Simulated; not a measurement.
C5HF7 at 12 levels of theory: results, times and hardware

C5HF7 (SMILES FC1=CC(F)(F)C(F)(F)C1(F)F) has 13 atoms, and is taken here as neutral and with spin multiplicity 1. A run at the CCSD(T)/def2-TZVPP level (386 basis functions) finished in 27 s, on one NVIDIA H100 GPU and 4 threads of an AMD EPYC 7R13 (Zen 3).

Neighbour distances: C–F 1.31 to 1.35 Å, C–C 1.32 to 1.56 Å, C–H 1.08 Å. Single points, run with an electronic-structure code.

Method        Basis                       Energy (hartree)  Correlation energy (hartree)  HOMO–LUMO gap (eV)  Dipole (D)  Wall time  Hardware                                            Notes
LDA           def2-TZVPP (386 functions)  −884.27796        –                             5.40                –           7.5 s      1 × NVIDIA H100 + 4 threads, AMD EPYC 7R13 (Zen 3)
BLYP-D4       def2-TZVPP (386 functions)  −890.29227        –                             5.45                –           7.5 s      1 × NVIDIA H100 + 4 threads, AMD EPYC 7R13 (Zen 3)
B97M-V        def2-TZVPP (386 functions)  −890.14387        –                             6.08                –           6.5 s      1 × NVIDIA H100 + 4 threads, AMD EPYC 7R13 (Zen 3)
r²SCAN-D4     def2-TZVPP (386 functions)  −890.00500        –                             5.93                2.24        11 s       1 × NVIDIA H100 + 4 threads, AMD EPYC 7R13 (Zen 3)  also forces
HF            def2-SVPD (269 functions)   −885.29747        –                             –                   2.62        11 s       4 threads, AMD EPYC 7R13 (Zen 3)                    also forces
CAM-B3LYP-D4  def2-TZVPP (386 functions)  −890.14849        –                             10.38               –           15 s       1 × NVIDIA H100 + 4 threads, AMD EPYC 7R13 (Zen 3)
HSE06-D4      def2-TZVPP (386 functions)  −889.47891        –                             7.04                –           3.6 s      1 × NVIDIA H100 + 4 threads, AMD EPYC 7R13 (Zen 3)
PBE0-D4       def2-TZVPP (386 functions)  −889.51670        –                             7.83                –           4.7 s      1 × NVIDIA H100 + 4 threads, AMD EPYC 7R13 (Zen 3)
PBE-QIDH      def2-TZVPP (386 functions)  −889.38655        –                             –                   –           7.0 s      1 × NVIDIA H100 + 4 threads, AMD EPYC 7R13 (Zen 3)  12 frozen orbitals
MP2           def2-QZVPP (714 functions)  −889.08193        −2.70909                      –                   –           8.0 s      1 × NVIDIA H100 + 4 threads, AMD EPYC 7R13 (Zen 3)  12 frozen orbitals
RPA@PBE       def2-TZVPP (386 functions)  −889.92046        −3.73678                      –                   –           8.5 s      1 × NVIDIA H100 + 4 threads, AMD EPYC 7R13 (Zen 3)  12 frozen orbitals
CCSD(T)       def2-TZVPP (386 functions)  −888.92968        −2.59391                      –                   –           27 s       1 × NVIDIA H100 + 4 threads, AMD EPYC 7R13 (Zen 3)  12 frozen orbitals

No ratio to LDA/def2-TZVPP is drawn for the higher levels, because of different settings or a GPU on a shared host. A busy host probably lengthened the run of RPA@PBE/def2-TZVPP.

The CCSD(T)/def2-TZVPP run was launched with:
    dft run in.yaml --threads 4 --pin off --events-out ev --progress --plain --max-ram 66560MiB --backend cuda --devices 0, --max-vram 37GiB

Each time is the wall time of a single run on a host shared with other jobs, which makes it rough. Other jobs may have used the GPU too. The program was a development build of December 2026, and later builds may differ in speed. Unless noted, its times include a search for a lower state from other starts. The results hold for the settings shown, and need not be converged.
